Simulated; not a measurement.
# How long does CCSD(T) take for C2H7AgSi?

C2H7AgSi (SMILES C[SiH](C)[Ag]) has 11 atoms, and is taken here as neutral and with spin multiplicity 1. A run at the CCSD(T)/def2-SVP level (112 basis functions) needed 28 s, on 2 threads of an AMD EPYC 7R43 (Zen 3). Every run below took under a minute.

Neighbour distances: Ag–Si 2.41 Å, Si–C 1.89 Å, Si–H 1.50 Å, C–H 1.10 Å. Single points, run with an electronic-structure code. Settings: core potential. Each run used 2 threads of an AMD EPYC 7R43 (Zen 3).
- PBE0 (def2-TZVPD, 220 functions; also forces): 11 s; energy −516.74297 hartree, HOMO–LUMO gap 4.41 eV, dipole 1.61 D
- MP2 (def2-TZVPP, 258 functions; 7 frozen orbitals): 14 s; energy −516.08958 hartree, correlation energy −1.18121 hartree
- CCSD(T) (def2-SVP, 112 functions; 7 frozen orbitals): 28 s; energy −515.48798 hartree, correlation energy −0.80300 hartree

No ratio to PBE0/def2-TZVPD is drawn for MP2/def2-TZVPP or CCSD(T)/def2-SVP, since the runs differ in settings.

Another geometry was used too. Neighbour distances: Ag–Si 2.49 Å, Si–C 1.93 Å, Si–H 1.50 Å, C–H 1.09 Å. Single point, run with an electronic-structure code. Settings: def2-SVP (112 functions); no search from other starts; core potential. r²SCAN-D4 took 2.7 s on 2 threads of an AMD EPYC 7R43 (Zen 3). Result: energy −516.71266 hartree.

The CCSD(T)/def2-SVP run was launched with `dft run input.yaml --threads 2 --pin off --max-ram 4350MiB --events-out events.jsonl --progress --plain --runs-dir runs`.

Each time is the wall time of a single run on a host shared with other jobs, which makes it rough. The program was a development build of December 2026, and later builds may differ in speed. Unless noted, its times include a search for a lower state from other starts. Results belong to these settings; their convergence is not shown here.
